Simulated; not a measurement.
# The cost of calculations on C3H7NOS

C3H7NOS (SMILES NC1(S)CCO1) has 13 atoms, and is taken here as neutral and with spin multiplicity 1. A run at the CCSD(T)/def2-SVP level (123 basis functions) needed 14 s, on 2 threads of an Intel Xeon Platinum 8488C (Sapphire Rapids). Every run below took under a minute.

Neighbour distances include: C–S 1.86 Å, C–O 1.44 to 1.45 Å, C–N 1.41 Å, C–C 1.54 to 1.55 Å. Single points, run with an electronic-structure code. Hardware for each run: 2 threads of an Intel Xeon Platinum 8488C (Sapphire Rapids).
- MP2 (def2-TZVPP, 295 functions; 10 frozen orbitals): 8.4 s; energy −645.72013 hartree, correlation energy −1.12971 hartree
- CCSD(T) (def2-SVP, 123 functions; 10 frozen orbitals): 14 s; energy −645.15225 hartree, correlation energy −0.98651 hartree

No ratio is drawn from the two times, since the runs differ in settings.

Another geometry was used too. Neighbour distances include: C–S 1.85 Å, C–O 1.43 Å, C–N 1.42 Å, C–C 1.53 Å. Single point, run with an electronic-structure code. Settings: def2-SVP (123 functions); no search from other starts. r²SCAN-D4 took 1.9 s on 2 threads of an Intel Xeon Platinum 8488C (Sapphire Rapids). Result: energy −646.18787 hartree, HOMO–LUMO gap 6.05 eV.

The CCSD(T)/def2-SVP run was launched with `dft run input.yaml --threads 2 --pin off --max-ram 5220MiB --events-out events.jsonl --progress --plain --runs-dir runs`.

Each time is the wall time of a single run on a shared host, where other jobs can slow it. The times of the program are those of a development build of December 2026. Unless noted, its times include a search for a lower state from other starts. The results hold for the settings shown, and need not be converged.
